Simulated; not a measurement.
How long does r²SCAN take for CH6LiSbSi?

CH6LiSbSi has 10 atoms, and is taken here as neutral and with spin multiplicity 1. A run at the r²SCAN-D4/def2-SVP level (97 basis functions) needed 2.6 s, on 2 threads of an Arm Neoverse V2. Every run below took under ten seconds.

Neighbour distances include: Si–Sb 2.53 Å, C–Sb 1.98 Å, Li–Sb 2.76 Å, Li–C 2.20 Å. Single points, run with an electronic-structure code. Each one ran with 2 threads of an Arm Neoverse V2.

Method     Basis                    Energy (hartree)  Wall time  Notes
r²SCAN-D4  def2-SVP (97 functions)  −578.77841        2.6 s      no search from other starts; core potential
HF         STO-3G (52 functions)    −6585.14840       0.34 s

No ratio is drawn from the two times, since the runs differ in settings.

The r²SCAN-D4/def2-SVP run was launched with:
    dft run input.yaml --threads 2 --pin off --max-ram 4350MiB --events-out events.jsonl --progress --plain --runs-dir runs

Each time is the wall time of a single run on a shared host, where other jobs can slow it. The program was a development build of December 2026, and later builds may differ in speed. Unless noted, its times include a search for a lower state from other starts. Results belong to these settings; their convergence is not shown here.
